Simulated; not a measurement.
# The cost of calculations on In6As

The system is a crystal of composition In6As. A run at the r²SCAN level (7 atoms, 6×6×6 k mesh) needed 54 s, on 1 thread of an Intel Xeon at 2.7 GHz. Every run below took under five minutes.

Cell: 7 atoms, space group R-3, edges of 6.566 Å, angles of 58.1°, 27.35 Å³ per atom. Single points with forces and stress, run with an electronic-structure code. Settings: a 6×6×6 k mesh; no spin polarisation. Each one ran with 1 thread of an Intel Xeon at 2.7 GHz.
- PBE (plane waves to 420 eV with PAW; also bands on a path, DOS, Bader charges, populations and fields on a grid): 2.8 min; no gap, pressure 0.0 GPa, largest force 0.002 eV/Å
- r²SCAN (plane waves to 500 eV with PAW): 54 s; no gap, pressure −1.7 GPa, largest force 0.028 eV/Å

No ratio is drawn from the two times, since the runs differ in settings.

The r²SCAN run was launched with `dft run input.yaml --threads 1 --pin off --max-ram 2560MiB --backend cpu --events-out ev --progress --plain --runs-dir out`.

Each time is the wall time of a single run on a host shared with other jobs, which makes it rough. The program was a development build of December 2026, and later builds may differ in speed. The results hold for the settings shown, and need not be converged.
